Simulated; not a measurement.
# Hg10Te10 at 5 levels of theory: results, times and hardware

Hg10Te10 has 20 atoms, and is taken here as neutral and with spin multiplicity 1. A run at the MP2/def2-SVP level (580 basis functions) needed 12 s, on one NVIDIA H100 GPU and 5 threads of an AMD EPYC 7R13 (Zen 3), building on an earlier run.

Neighbour distances: Hg–Te 2.68 to 3.37 Å. Single points, run with an electronic-structure code. Settings: no search from other starts; core potential; started from an earlier run. Each run used one NVIDIA H100 GPU and 5 threads of an AMD EPYC 7R13 (Zen 3).

| Method | Basis | Energy (hartree) | Correlation energy (hartree) | HOMO–LUMO gap (eV) | Dipole (D) | Wall time | Notes |
| --- | --- | --- | --- | --- | --- | --- | --- |
| PBE-D4 | def2-TZVP (930 functions) | −4216.35902 | – | 1.22 | 3.98 | 11 s | density fitting; also forces |
| B97M-V | def2-TZVP (930 functions) | −4215.71138 | – | 1.49 | – | 15 s | density fitting |
| r²SCAN-D4 | def2-TZVP (930 functions) | −4217.72548 | – | 1.40 | – | 14 s | density fitting |
| PBE0-D4 | def2-TZVP (930 functions) | −4216.12679 | – | 2.55 | – | 20 s | density fitting |
| MP2 | def2-SVP (580 functions) | −4200.77438 | −5.08709 | – | – | 12 s | 40 frozen orbitals |

No ratio to PBE-D4/def2-TZVP is drawn for the higher levels, since the runs differ in settings.

The MP2/def2-SVP run was launched with `dft run in.yaml --threads 5 --pin off --events-out ev --progress --plain --max-ram 66560MiB --backend cuda --devices 0, --max-vram 37GiB`.

Times are wall-clock times, each measured once on a shared host, where other jobs can slow it. Other jobs may have used the GPU too. The program was a development build of December 2026, and later builds may differ in speed. Results belong to these settings; their convergence is not shown here.
